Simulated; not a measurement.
# CH2MgS at 4 levels of theory: results, times and hardware

CH2MgS (SMILES [CH2]1[Mg][S]1) has 5 atoms, and is taken here as neutral and with spin multiplicity 1. A run at the CCSD(T)/def2-TZVPP level (133 basis functions) needed 47 s, on 1 thread of an Arm Neoverse N1.

Neighbour distances: Mg–S 2.27 Å, C–S 1.99 Å, Mg–C 2.06 Å, C–H 1.09 Å. Single points, computed with an electronic-structure code. Each run used 1 thread of an Arm Neoverse V1.

| Method | Basis | Energy (hartree) | Wall time | Notes |
| --- | --- | --- | --- | --- |
| r²SCAN-D4 | def2-SVP (60 functions) | −637.21522 | 1.8 s | no search from other starts |
| HF | STO-3G (25 functions) | −628.72957 | 0.12 s |  |

No ratio is drawn from the two times, since the runs differ in settings.

Another geometry was used too. Neighbour distances: Mg–S 2.28 Å, C–S 2.01 Å, Mg–C 2.07 Å, C–H 1.11 Å. Single point, computed with an electronic-structure code. Settings: def2-TZVPP (133 functions). CCSD(T) (7 frozen orbitals) took 47 s on 1 thread of an Arm Neoverse N1. Result: energy −636.72721 hartree, correlation energy −0.59999 hartree.

Another geometry was used too. Neighbour distances: Mg–S 2.42 Å, C–S 1.77 Å, Mg–C 2.69 Å, C–H 1.10 Å. Single point, computed with an electronic-structure code. Settings: def2-TZVPD (136 functions). PBE0 took 7.5 s on 1 thread of an Arm Neoverse V1. Result: energy −637.22926 hartree.

The CCSD(T)/def2-TZVPP run was launched with `dft run input.yaml --threads 1 --pin off --max-ram 2610MiB --events-out events.jsonl --progress --plain --runs-dir runs`.

Each time is the wall time of a single run on a shared host, where other jobs can slow it. The program was a development build of December 2026, and later builds may differ in speed. Unless noted, its times include a search for a lower state from other starts. Results belong to these settings; their convergence is not shown here.
